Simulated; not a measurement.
# How long does CCSD(T) take for AlGeSiH4Br?

AlGeSiH4Br has 8 atoms, and is taken here as neutral and with spin multiplicity 1. A run at the CCSD(T)/def2-TZVPP level (236 basis functions) finished in 45 s, on 4 threads of an Intel Xeon 6975P-C (Granite Rapids). Every run below took under a minute.

Neighbour distances include: Si–Br 2.45 Å, Al–Br 2.54 Å, Ge–Si 2.38 Å, Al–Ge 2.48 Å. Single points, computed with an electronic-structure code. Each run used 4 threads of an Intel Xeon 6975P-C (Granite Rapids).

| Method | Basis | Energy (hartree) | Correlation energy (hartree) | HOMO–LUMO gap (eV) | Dipole (D) | Wall time | Notes |
| --- | --- | --- | --- | --- | --- | --- | --- |
| LDA | def2-TZVPP (236 functions) | −5176.57027 | – | 2.88 | – | 1.0 s |  |
| BLYP-D4 | def2-TZVPP (236 functions) | −5185.60043 | – | 2.98 | – | 1.5 s |  |
| B97M-V | def2-TZVPP (236 functions) | −5184.53771 | – | 3.35 | – | 4.3 s |  |
| r²SCAN-D4 | def2-TZVPP (236 functions) | −5185.43951 | – | 3.30 | 0.42 | 4.2 s | also forces |
| CAM-B3LYP-D4 | def2-TZVPP (236 functions) | −5185.76210 | – | 6.86 | – | 4.5 s |  |
| HSE06-D4 | def2-TZVPP (236 functions) | −5184.71934 | – | 3.91 | – | 4.2 s |  |
| PBE0-D4 | def2-TZVPP (236 functions) | −5184.72731 | – | 4.67 | – | 3.2 s |  |
| B2PLYP | def2-TZVPP (236 functions) | −5184.51340 | – | – | – | 4.0 s | 28 frozen orbitals |
| MP2 | def2-QZVPP (438 functions) | −5182.41039 | −1.33018 | – | – | 16 s | 28 frozen orbitals |
| RPA@PBE | def2-TZVPP (236 functions) | −5182.09867 | −1.20033 | – | – | 3.2 s | 28 frozen orbitals |
| CCSD(T) | def2-TZVPP (236 functions) | −5181.77358 | −0.79940 | – | – | 45 s | 28 frozen orbitals |

On like hardware and at like settings, B2PLYP/def2-TZVPP took about 4.0 times as long as LDA/def2-TZVPP, RPA@PBE/def2-TZVPP about 3.2 times and CCSD(T)/def2-TZVPP about 45 times. No ratio to LDA/def2-TZVPP is drawn for r²SCAN-D4/def2-TZVPP or MP2/def2-QZVPP, since the runs differ in settings.

Each time is the wall time of a single run on a shared host, where other jobs can slow it. The program was a development build of December 2026, and later builds may differ in speed. Unless noted, its times include a search for a lower state from other starts. The results hold for the settings shown, and need not be converged.
